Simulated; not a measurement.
# Timings for BeTeS4: PBE and r²SCAN

The system is a crystal of composition BeTeS4. A run at the r²SCAN level (6 atoms, 8×8×8 k mesh) needed 60 s, on 1 thread of an AMD EPYC 7R43 (Zen 3). Every run below took under ten minutes.

Cell: 6 atoms, space group I-4, edges of 6.096 Å, angles of 122.5°, 122.5° and 85.7°, 25.61 Å³ per atom. Single points with forces and stress, run with an electronic-structure code. Settings: an 8×8×8 k mesh; no spin polarisation. Hardware for each run: 1 thread of an AMD EPYC 7R43 (Zen 3).

| Method | Basis | Gap (eV) | Pressure (GPa) | Largest force (eV/Å) | Wall time | Notes |
| --- | --- | --- | --- | --- | --- | --- |
| PBE | PAW, 420 eV | 1.14 | 0.0 | 0.002 | 5.4 min | also bands on a path, DOS, Bader charges, populations and fields on a grid |
| r²SCAN | PAW, 500 eV | 1.41 | −1.5 | 0.324 | 60 s |  |

No cost ratio is given, since the runs differ in settings.

The r²SCAN run was launched with `dft run input.yaml --threads 1 --pin off --max-ram 2560MiB --backend cpu --events-out ev --progress --plain --runs-dir out`.

Each time is the wall time of a single run on a shared host, where other jobs can slow it. The program was a development build of December 2026, and later builds may differ in speed. Gaps are read on the k mesh, which can miss the band edges. Results belong to these settings; their convergence is not shown here.
